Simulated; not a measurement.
# How long does CCSD(T) take for CH7FGeSi?

CH7FGeSi (SMILES F[CH2][GeH2][SiH3]) has 11 atoms, and is taken here as neutral and with spin multiplicity 1. A run at the CCSD(T)/def2-TZVPP level (250 basis functions) finished in 3.1 min, on 4 threads of an Arm Neoverse V2. Every run below took under five minutes.

Neighbour distances include: Ge–Si 2.38 Å, Ge–C 1.98 Å, C–F 1.39 Å, Ge–H 1.54 Å. Single points, computed with an electronic-structure code. Each run used 4 threads of an Arm Neoverse V2.

| Method | Basis | Energy (hartree) | Correlation energy (hartree) | HOMO–LUMO gap (eV) | Dipole (D) | Wall time | Notes |
| --- | --- | --- | --- | --- | --- | --- | --- |
| LDA | def2-TZVPP (250 functions) | −2503.32844 | – | 6.18 | – | 1.2 s |  |
| revPBE-D4 | def2-TZVPP (250 functions) | −2508.45734 | – | 6.28 | – | 2.0 s |  |
| B97M-V | def2-TZVPP (250 functions) | −2508.20643 | – | 6.72 | – | 9.5 s |  |
| r²SCAN-D4 | def2-TZVPP (250 functions) | −2508.60134 | – | 6.80 | 1.34 | 5.0 s | also forces |
| HSE06-D4 | def2-TZVPP (250 functions) | −2508.16436 | – | 7.52 | – | 3.5 s |  |
| PBE0-D4 | def2-TZVPP (250 functions) | −2508.17801 | – | 8.29 | – | 3.1 s |  |
| r²SCAN0-D4 | def2-TZVPP (250 functions) | −2508.56252 | – | 8.63 | – | 6.0 s |  |
| PBE-QIDH | def2-TZVPP (250 functions) | −2507.74136 | – | – | – | 6.0 s | 16 frozen orbitals |
| MP2 | def2-QZVPP (483 functions) | −2506.91162 | −1.12268 | – | – | 23 s | 16 frozen orbitals |
| RPA@PBE | def2-TZVPP (250 functions) | −2507.02059 | −1.35818 | – | – | 4.9 s | 16 frozen orbitals |
| CCSD(T) | def2-TZVPP (250 functions) | −2506.61965 | −0.88783 | – | – | 3.1 min | 16 frozen orbitals |

With matching settings and hardware, PBE-QIDH/def2-TZVPP took about 4.8 times as long as LDA/def2-TZVPP, RPA@PBE/def2-TZVPP about 3.9 times and CCSD(T)/def2-TZVPP about 150 times. No ratio to LDA/def2-TZVPP is drawn for r²SCAN-D4/def2-TZVPP or MP2/def2-QZVPP, since the runs differ in settings.

The CCSD(T)/def2-TZVPP run was launched with `dft run in.yaml --threads 4 --pin off --events-out ev --progress --plain --max-ram 10444MiB`.

Times are wall-clock times, each measured once on a shared host, where other jobs can slow it. The times of the program are those of a development build of December 2026. Unless noted, its times include a search for a lower state from other starts. The results hold for the settings shown, and need not be converged.
